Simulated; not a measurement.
CH5BO2Se at 8 levels of theory: results, times and hardware

CH5BO2Se (SMILES OCOB[SeH]) has 10 atoms, and is taken here as neutral and with spin multiplicity 1. A run at the CCSD(T)/def2-TZVPP level (242 basis functions) needed 92 s, on 4 threads of an Intel Xeon Platinum 8559C (Emerald Rapids). Every run below took under five minutes.

Neighbour distances include: B–Se 1.95 Å, C–O 1.38 to 1.42 Å, B–O 1.34 Å, Se–H 1.47 Å. Single points, computed with an electronic-structure code. Each one ran with 4 threads of an Intel Xeon Platinum 8559C (Emerald Rapids).

Method     Basis                       Energy (hartree)  Correlation energy (hartree)  HOMO–LUMO gap (eV)  Dipole (D)  Wall time  Notes
PBE-D4     def2-TZVPP (242 functions)  −2617.50284       –                             5.08                1.71        1.4 s      also forces
r²SCAN-D4  def2-TZVPP (242 functions)  −2617.98747       –                             5.67                1.74        2.5 s      also forces
PBE0-D4    def2-TZVPP (242 functions)  −2617.58948       –                             7.13                –           1.8 s
ωB97M-V    def2-TZVPP (242 functions)  −2617.89771       –                             11.19               1.70        6.0 s      also forces
ωB97X-V    def2-TZVPP (242 functions)  −2617.82254       –                             11.55               –           4.2 s
B2PLYP     def2-TZVPP (242 functions)  −2617.57392       –                             –                   –           3.4 s      13 frozen orbitals
MP2        def2-QZVPP (467 functions)  −2616.61835       −1.37880                      –                   –           16 s       13 frozen orbitals
CCSD(T)    def2-TZVPP (242 functions)  −2616.26898       −1.08691                      –                   –           92 s       13 frozen orbitals

On like hardware and at like settings, r²SCAN-D4/def2-TZVPP took about 1.8 times as long as PBE-D4/def2-TZVPP, and ωB97M-V/def2-TZVPP about 4.3 times. No ratio to PBE-D4/def2-TZVPP is drawn for the other higher levels, since the runs differ in settings.

The CCSD(T)/def2-TZVPP run was launched with:
    dft run in.yaml --threads 4 --pin off --events-out ev --progress --plain --max-ram 10444MiB

Each time is the wall time of a single run on a shared host, where other jobs can slow it. The program was a development build of December 2026, and later builds may differ in speed. Unless noted, its times include a search for a lower state from other starts. The results hold for the settings shown, and need not be converged.
